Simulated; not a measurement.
# What r²SCAN and CCSD(T) cost for C5H5BOSe

C5H5BOSe (SMILES Bc1c[se]cc1C=O) has 13 atoms, and is taken here as neutral and with spin multiplicity 1. A run at the CCSD(T)/def2-SVP level (155 basis functions) needed 2.8 min, on 2 threads of an Intel Xeon at 2.5 GHz (Skylake/Cascade Lake). Every run below took under five minutes.

Neighbour distances include: C–Se 1.86 Å, C–O 1.21 Å, C–C 1.37 to 1.48 Å, B–C 1.54 Å. Single points, run with an electronic-structure code. Hardware for each run: 2 threads of an Intel Xeon at 2.5 GHz (Skylake/Cascade Lake).
- MP2 (def2-TZVPP, 335 functions; 16 frozen orbitals): 57 s; energy −2693.08734 hartree, correlation energy −1.38347 hartree
- CCSD(T) (def2-SVP, 155 functions; 16 frozen orbitals): 2.8 min; energy −2692.30414 hartree, correlation energy −1.22841 hartree

No ratio is drawn from the two times, since the runs differ in settings.

Another geometry was used too. Neighbour distances include: C–Se 1.84 to 1.85 Å, C–O 1.21 Å, C–C 1.37 to 1.46 Å, B–C 1.54 Å. Single point, run with an electronic-structure code. Settings: def2-SVP (155 functions); no search from other starts. r²SCAN-D4 took 6.6 s on 2 threads of an Intel Xeon at 2.5 GHz (Skylake/Cascade Lake). Result: energy −2694.44201 hartree, HOMO–LUMO gap 3.12 eV.

The CCSD(T)/def2-SVP run was launched with `dft run input.yaml --threads 2 --pin off --max-ram 5220MiB --events-out events.jsonl --progress --plain --runs-dir runs`.

Each time is the wall time of a single run on a shared host, where other jobs can slow it. The program was a development build of December 2026, and later builds may differ in speed. Unless noted, its times include a search for a lower state from other starts. Results belong to these settings; their convergence is not shown here.
